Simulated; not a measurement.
# What PBEsol and HSE06 cost for Al32CN31

The system is a supercell of composition Al32CN31 with a charge of +1 per cell. A run at the HSE06 level (64 atoms, 1×1×1 shifted k mesh) needed 14 s, on one NVIDIA GB200 GPU and 8 threads of an Arm Neoverse V2.

Cell: 64 atoms, edges of 8.755 Å, angles of 90°, 10.49 Å³ per atom. Single point with forces, populations and analysis of states, run with an electronic-structure code. Settings: plane waves to 420 eV with PAW; a 1×1×1 shifted k mesh; spin-polarised; symmetry off. HSE06 took 14 s on one NVIDIA GB200 GPU and 8 threads of an Arm Neoverse V2. Result: gap 1.79 eV, largest force 0.680 eV/Å, net moment 2.00 μB.

The forces show that the atoms are well away from equilibrium.

Starting cell: 64 atoms, edges of 8.755 Å, angles of 90°, 10.49 Å³ per atom. Its atoms' positions may differ from those above. Relaxation of the atoms, run with an electronic-structure code. Further output: populations. Settings: plane waves to 420 eV with PAW; a 1×1×1 shifted k mesh; no spin polarisation; symmetry off. PBEsol took 4.3 s on one NVIDIA GB200 GPU and 8 threads of an Arm Neoverse V2. Result: no gap.

The HSE06 run was launched with `dft run in.yaml --threads 8 --pin off --max-ram 118750MiB --runs-dir r --events-out ev --progress --plain --backend cuda --devices 0, --max-vram 170GiB`.

Times are wall-clock times, each measured once on a host shared with other jobs, which makes it rough. Other jobs may have used the GPU too. The times of the program are those of a development build of December 2026. With spin, its times can include a search for a lower state. Gaps lie between the cell's highest filled and lowest empty level on the k mesh. The 1×1×1 mesh is coarse, and a denser one would cost more. The results hold for the settings shown, and need not be converged.
